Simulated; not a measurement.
# The cost of calculations on C3H8GeSi

C3H8GeSi (SMILES C#[C][GeH2][SiH2]C) has 13 atoms, and is taken here as neutral and with spin multiplicity 1. A run at the CCSD(T)/def2-SVP level (132 basis functions) took 17 s, on 2 threads of an Intel Xeon Platinum 8488C (Sapphire Rapids). Every run below took under a minute.

Neighbour distances include: Ge–Si 2.38 Å, Ge–C 1.91 Å, Si–C 1.88 Å, C–C 1.22 Å. Single points, run with an electronic-structure code. Hardware for each run: 2 threads of an Intel Xeon Platinum 8488C (Sapphire Rapids).

| Method | Basis | Energy (hartree) | Correlation energy (hartree) | Wall time | Notes |
| --- | --- | --- | --- | --- | --- |
| MP2 | def2-TZVPP (295 functions) | −2483.43170 | −0.86759 | 11 s | 17 frozen orbitals |
| CCSD(T) | def2-SVP (132 functions) | −2482.87398 | −0.80903 | 17 s | 17 frozen orbitals |

No cost ratio is given, since the runs differ in settings.

Another geometry was used too. Neighbour distances include: Ge–Si 2.35 Å, Ge–C 1.90 Å, Si–C 1.90 Å, C–C 1.20 Å. Single point, run with an electronic-structure code. Settings: def2-SVP (132 functions); no search from other starts. r²SCAN-D4 took 1.7 s on 2 threads of an Intel Xeon Platinum 8488C (Sapphire Rapids). Result: energy −2485.01397 hartree, HOMO–LUMO gap 6.26 eV.

The CCSD(T)/def2-SVP run was launched with `dft run input.yaml --threads 2 --pin off --max-ram 5220MiB --events-out events.jsonl --progress --plain --runs-dir runs`.

Times are wall-clock times, each measured once on a shared host, where other jobs can slow it. The program was a development build of December 2026, and later builds may differ in speed. Unless noted, its times include a search for a lower state from other starts. Results belong to these settings; their convergence is not shown here.
